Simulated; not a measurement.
# How long does r²SCAN take for Si2PH4?

Si2PH4 (SMILES [SiH]=P[SiH3]) has 7 atoms, and is taken here as neutral and with spin multiplicity 2. A run at the r²SCAN-D4/def2-SVP level (74 basis functions) took 2.3 s, on 1 thread of an Intel Xeon 6975P-C (Granite Rapids). Every run below took under ten seconds.

Neighbour distances: Si–P 2.13 to 2.22 Å, Si–H 1.46 to 1.48 Å. Single points, run with an electronic-structure code. Settings: unrestricted. Hardware for each run: 1 thread of an Intel Xeon 6975P-C (Granite Rapids).
- r²SCAN-D4 (def2-SVP, 74 functions; no search from other starts): 2.3 s; energy −922.30191 hartree
- HF (STO-3G, 31 functions): 0.30 s; energy −910.36902 hartree

No ratio is drawn from the two times, since the runs differ in settings. ⟨S²⟩ of the unrestricted determinant reaches 1.15, against 0.75 for a pure spin state.

The r²SCAN-D4/def2-SVP run was launched with `dft run input.yaml --threads 1 --pin off --max-ram 2610MiB --events-out events.jsonl --progress --plain --runs-dir runs`.

Each time is the wall time of a single run on a shared host, where other jobs can slow it. The times of the program are those of a development build of December 2026. Unless noted, its times include a search for a lower state from other starts. Results belong to these settings; their convergence is not shown here.
